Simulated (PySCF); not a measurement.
# What PBE and PBE0 cost for C2H8BF2NSi

C2H8BF2NSi (SMILES CN(C)[SiH2]B(F)F) has 15 atoms, and is taken here as neutral and with spin multiplicity 1. An NMR calculation at the PBE0/pcSseg-1 level (166 basis functions) took 65 s in PySCF, on 1 thread of an AMD EPYC.

Neighbour distances include: Si–N 1.72 Å, B–Si 1.98 Å, B–F 1.32 Å, C–N 1.44 Å. NMR calculations with field gradients, computed with PySCF 2.14.0 (with in-house routines). Settings: pcSseg-1 (166 functions); density fitting.

| Method | Mean C shielding (ppm) | Mean H shielding (ppm) | HOMO–LUMO gap (eV) | Wall time | Hardware | Notes |
| --- | --- | --- | --- | --- | --- | --- |
| PBE | 136.9 | 28.38 | 2.86 | 29 s | 1 thread, Arm Neoverse V2 | also a triplet excitation and fields on a grid |
| PBE0 | 143.1 | 28.57 | 5.13 | 65 s | 1 thread, AMD EPYC |  |

No ratio is drawn from the two times, since the runs differ in hardware and settings.

Each time is the wall time of a single run on a host shared with other jobs, which makes it rough. The results hold for the settings shown, and need not be converged.
